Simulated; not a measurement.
# The cost of calculations on Au2Cl2

Au2Cl2 has 4 atoms, and is taken here as neutral and with spin multiplicity 3, which need not be its ground state. A geometry optimisation at the PBE0-D4/def2-SVP level (100 basis functions) needed 80 s, on 4 threads of an Arm Neoverse V2. Every run below took under five minutes.

Neighbour distances at the start: Au–Au 2.79 Å, Au–Cl 2.52 Å. Geometry optimisation, run with an electronic-structure code. Settings: def2-SVP (100 functions); unrestricted; no search from other starts; core potential. PBE0-D4 took 80 s on 4 threads of an Arm Neoverse V2. Result: energy −1191.27883 hartree, dipole 1.22 D.

The geometry is the same as at the start above. Single point with forces, computed with an electronic-structure code. Settings: def2-SVP (100 functions); restricted open-shell; core potential. LDA took 5.5 s on 4 threads of an Arm Neoverse V2. Result: energy −1188.20482 hartree.

The PBE0-D4 run was launched with `dft run in.yaml --threads 4 --pin off --events-out ev --progress --plain --max-ram 3916MiB`.

Each time is the wall time of a single run on a shared host, where other jobs can slow it. The times of the program are those of a development build of December 2026. Unless noted, its times include a search for a lower state from other starts. Results belong to these settings; their convergence is not shown here.
